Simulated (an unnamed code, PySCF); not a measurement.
# CF3NSi at 4 levels of theory: results, times and hardware

CF3NSi has 6 atoms, and is taken here with a charge of +1 and with spin multiplicity 2.

Neighbour distances: Si–F 1.56 Å, Si–C 1.82 Å, C–N 1.15 Å. Single points with forces, run with the unnamed code. Settings: unrestricted. Each one ran with 4 threads of an Arm Neoverse V2.

| Method | Basis | Energy (hartree) | Wall time |
| --- | --- | --- | --- |
| BLYP | def2-mTZVPP (142 functions) | −681.71620 | 30 s |
| r²SCAN-D4 | 6-31G* (88 functions) | −681.34769 | 93 s |

No cost ratio is given, since the runs differ in settings.

Another geometry was used too. Neighbour distances: Si–F 1.59 Å, Si–C 1.83 Å, C–N 1.16 Å. Single point, computed with the unnamed code. Settings: def2-TZVPD (237 functions); unrestricted. PBE0 took 2.7 min on 2 threads of an Arm Neoverse V2. Result: energy −681.23630 hartree.

Neighbour distances: Si–F 1.56 Å, Si–C 1.82 Å, C–N 1.15 Å. Single point, run with PySCF 2.14.0. Settings: def2-TZVPP (197 functions); unrestricted; MP2 (10 frozen orbitals). Result: energy −680.62794 hartree, correlation energy −1.11065 hartree.

The MP2/def2-TZVPP run was launched with `OMP_NUM_THREADS=1 python calc.py`.

Times are wall-clock times, each measured once on a host shared with other jobs, which makes it rough. The times of the unnamed code are those of a development build of December 2026. Unless noted, its times include a search for a lower state from other starts. Results belong to these settings; their convergence is not shown here.
